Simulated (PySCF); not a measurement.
# C7H13FO: results and run times by method

C7H13FO (SMILES CC(C)(C)CCC(=O)F) has 22 atoms, and is taken here as neutral and with spin multiplicity 1. An NMR calculation at the PBE0/pcSseg-1 level (218 basis functions) took 34 s in PySCF, on 1 thread of an Arm Neoverse V2. Every run below took under a minute.

Neighbour distances: C–F 1.34 Å, C–O 1.18 Å, C–C 1.50 to 1.54 Å, C–H 1.10 Å. NMR calculations, run with PySCF 2.14.0 (with in-house routines). Settings: pcSseg-1 (218 functions); density fitting. Hardware for each run: 1 thread of an Arm Neoverse V2.

| Method | Mean C shielding (ppm) | Mean H shielding (ppm) | HOMO–LUMO gap (eV) | Wall time | Notes |
| --- | --- | --- | --- | --- | --- |
| KT2 | 132.6 | 29.95 | 5.93 | 49 s |  |
| PBE0 | 132.8 | 30.03 | 8.53 | 34 s | continuum solvent, chloroform |

No ratio is drawn from the two times, since the runs differ in settings.

Each time is the wall time of a single run on a host shared with other jobs, which makes it rough. The results hold for the settings shown, and need not be converged.
